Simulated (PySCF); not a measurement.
# C6H9ClSe at 2 levels of theory: results, times and hardware

C6H9ClSe (SMILES C=CC(Cl)C(=[Se])CC) has 17 atoms, and is taken here as neutral and with spin multiplicity 1. An NMR calculation at the PBE0/pcSseg-1 level (212 basis functions) took 37 s in PySCF, on 1 thread of an Arm Neoverse V1. Every run below took under five minutes.

Neighbour distances: C–Se 1.76 Å, C–Cl 1.81 Å, C–C 1.33 to 1.52 Å, C–H 1.09 to 1.11 Å. TDDFT calculation with polarisability, computed with PySCF 2.14.0 (with in-house routines). Settings: def2-SVPD (260 functions); density fitting; continuum solvent, cyclohexane. CAM-B3LYP (6 singlets) took 79 s on 1 thread of an Arm Neoverse V1. Result: lowest singlet excitation 2.03 eV, HOMO–LUMO gap 5.99 eV.

The geometry is the same as above. NMR calculation, computed with PySCF 2.14.0 (with in-house routines). Settings: pcSseg-1 (212 functions); density fitting; continuum solvent, cyclohexane. PBE0 took 37 s on 1 thread of an Arm Neoverse V1. Result: mean C shielding 66.7 ppm, mean H shielding 27.36 ppm, HOMO–LUMO gap 3.68 eV.

Times are wall-clock times, each measured once on a shared host, where other jobs can slow it. Results belong to these settings; their convergence is not shown here.
